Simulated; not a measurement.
# The cost of calculations on C6H5MoN3O2

C6H5MoN3O2 has 17 atoms, and is taken here with a charge of −1 and with spin multiplicity 2. A run at the PBE0-D4/def2-TZVP level (411 basis functions) needed 6.0 s, on one NVIDIA H100 GPU and 2 threads of an AMD EPYC 7R13 (Zen 3). Every run below took under ten seconds.

Neighbour distances include: Mo–N 1.84 Å, Mo–C 2.08 to 2.40 Å, N–O 1.17 Å, C–N 1.18 Å. Single points, run with an electronic-structure code. Settings: def2-TZVP (411 functions); unrestricted; no search from other starts; density fitting; core potential. Each one ran with one NVIDIA H100 GPU and 2 threads of an AMD EPYC 7R13 (Zen 3).
- BLYP-D4 (started from an earlier run): 4.0 s; energy −614.75423 hartree
- PBE-D4 (started from an earlier run): 4.5 s; energy −614.30898 hartree
- r²SCAN-D4 (started from an earlier run): 5.5 s; energy −614.62059 hartree
- CAM-B3LYP-D4 (started from an earlier run): 6.0 s; energy −614.54468 hartree
- PBE0-D4: 6.0 s; energy −614.22931 hartree
- ωB97M-V (started from an earlier run): 8.0 s; energy −614.56572 hartree

No ratio to PBE-D4 is drawn for the higher levels, because of different settings or a start from an earlier run. The highest filled level lies above zero in at least one run, where the extra charge is then held only by the finite basis. ⟨S²⟩ of the unrestricted determinant reaches 1.00, against 0.75 for a pure spin state.

The PBE0-D4 run was launched with `dft run in.yaml --threads 2 --pin off --events-out ev --progress --plain --max-ram 22528MiB --backend cuda --devices 0, --max-vram 18GiB`.

Times are wall-clock times, each measured once on a shared host, where other jobs can slow it. Other jobs may have used the GPU too. The times of the program are those of a development build of December 2026. Results belong to these settings; their convergence is not shown here.
